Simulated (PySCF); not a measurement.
# What WP04 and B3LYP cost for C4H9GaSSi

C4H9GaSSi has 16 atoms, and is taken here as neutral and with spin multiplicity 1. An NMR calculation at the B3LYP/6-31G* level (142 basis functions) needed 20 s in PySCF, on 1 thread of an Arm Neoverse V1. Every run below took under a minute.

Neighbour distances include: Ga–S 2.50 Å, Ga–C 1.95 to 2.00 Å, Si–S 2.16 Å, C–S 1.89 Å. NMR calculations, run with PySCF 2.14.0 (with in-house routines). Settings: density fitting. Each run used 1 thread of an Arm Neoverse V1.

| Method | Basis | Mean C shielding (ppm) | Mean H shielding (ppm) | HOMO–LUMO gap (eV) | Wall time |
| --- | --- | --- | --- | --- | --- |
| B3LYP | 6-31G* (142 functions) | 141.6 | 29.39 | 5.74 | 20 s |
| WP04 | def2-SVP (169 functions) | 136.2 | 29.25 | 5.68 | 22 s |

No ratio is drawn from the two times, since the runs differ in settings.

Times are wall-clock times, each measured once on a shared host, where other jobs can slow it. The results hold for the settings shown, and need not be converged.
